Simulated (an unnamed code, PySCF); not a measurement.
# How long does CCSD(T) take for CH2AsNO?

CH2AsNO has 6 atoms, and is taken here as neutral and with spin multiplicity 1. A run at the CCSD(T)/def2-SVP level (84 basis functions) took 37 s in PySCF, on 1 thread of an Arm Neoverse V1.

Neighbour distances include: As–O 1.91 Å, As–N 1.90 Å, C–As 2.25 Å, C–O 1.33 Å. Single point, computed with PySCF 2.14.0. Settings: def2-SVP (84 functions). CCSD(T) (12 frozen orbitals) took 37 s on 1 thread of an Arm Neoverse V1. Result: energy −2402.81435 hartree, correlation energy −0.73774 hartree.

Neighbour distances at the start include: As–O 1.80 Å, As–N 1.83 Å, C–As 2.42 Å, C–O 1.40 Å. Geometry optimisation, run with the unnamed code. Settings: def2-SVP (84 functions), PBE-D4. Result: energy −2404.20006 hartree, dipole 1.42 D.

The CCSD(T) run was launched with `OMP_NUM_THREADS=1 python input.py`.

Each time is the wall time of a single run on a host shared with other jobs, which makes it rough. The unnamed code was a development build of December 2026. The results hold for the settings shown, and need not be converged.
